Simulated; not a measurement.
# Timings for Ag2Cd2O3: PBE and r²SCAN

The system is a crystal of composition Ag2Cd2O3. A run at the r²SCAN level (7 atoms, 12×12×4 k mesh) finished in 2.0 min, on 1 thread of an Arm Neoverse N1. Every run below took under five minutes.

Cell: 7 atoms, space group P-3m1, edges of 3.354, 3.354 and 11.327 Å, angles of 90°, 90° and 120°, 15.77 Å³ per atom. Single points with forces and stress, computed with an electronic-structure code. Settings: no spin polarisation. Hardware for each run: 1 thread of an Arm Neoverse N1.

| Method | Basis | k mesh | Gap (eV) | Pressure (GPa) | Largest force (eV/Å) | Wall time |
| --- | --- | --- | --- | --- | --- | --- |
| PBE | PAW, 420 eV | 6×6×2 | none | 0.1 | 0.076 | 8.9 s |
| r²SCAN | PAW, 500 eV | 12×12×4 | none | −3.9 | 0.057 | 2.0 min |

No ratio is drawn from the two times, since the runs differ in settings.

The r²SCAN run was launched with `dft run input.yaml --threads 1 --pin off --max-ram 2560MiB --backend cpu --events-out ev --progress --plain --runs-dir out`.

Each time is the wall time of a single run on a host shared with other jobs, which makes it rough. The times of the program are those of a development build of December 2026. The results hold for the settings shown, and need not be converged.
